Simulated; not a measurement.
# Si3H6Br2 at 3 levels of theory: results, times and hardware

Si3H6Br2 (SMILES [SiH3][SiH2][SiH](Br)Br) has 11 atoms, and is taken here as neutral and with spin multiplicity 1. A run at the CCSD(T)/def2-SVP level (148 basis functions) needed 89 s, on 2 threads of an Intel Xeon at 2.5 GHz (Skylake/Cascade Lake).

Neighbour distances: Si–Br 2.25 Å, Si–Si 2.34 to 2.35 Å, Si–H 1.49 Å. Single points, computed with an electronic-structure code. Each run used 2 threads of an Intel Xeon at 2.5 GHz (Skylake/Cascade Lake).
- MP2 (def2-TZVPP, 306 functions; 33 frozen orbitals): 41 s; energy −6016.17362 hartree, correlation energy −0.92063 hartree
- CCSD(T) (def2-SVP, 148 functions; 33 frozen orbitals): 89 s; energy −6015.14521 hartree, correlation energy −0.83426 hartree

No cost ratio is given, since the runs differ in settings.

Another geometry was used too. Neighbour distances: Si–Br 2.24 to 2.25 Å, Si–Si 2.32 to 2.33 Å, Si–H 1.46 to 1.47 Å. Single point, computed with an electronic-structure code. Settings: def2-SVP (148 functions); no search from other starts. r²SCAN-D4 took 7.2 s on 2 threads of an Intel Xeon at 2.5 GHz (Skylake/Cascade Lake). Result: energy −6019.49077 hartree, HOMO–LUMO gap 5.26 eV.

The CCSD(T)/def2-SVP run was launched with `dft run input.yaml --threads 2 --pin off --max-ram 5220MiB --events-out events.jsonl --progress --plain --runs-dir runs`.

Times are wall-clock times, each measured once on a shared host, where other jobs can slow it. The times of the program are those of a development build of December 2026. Unless noted, its times include a search for a lower state from other starts. Results belong to these settings; their convergence is not shown here.
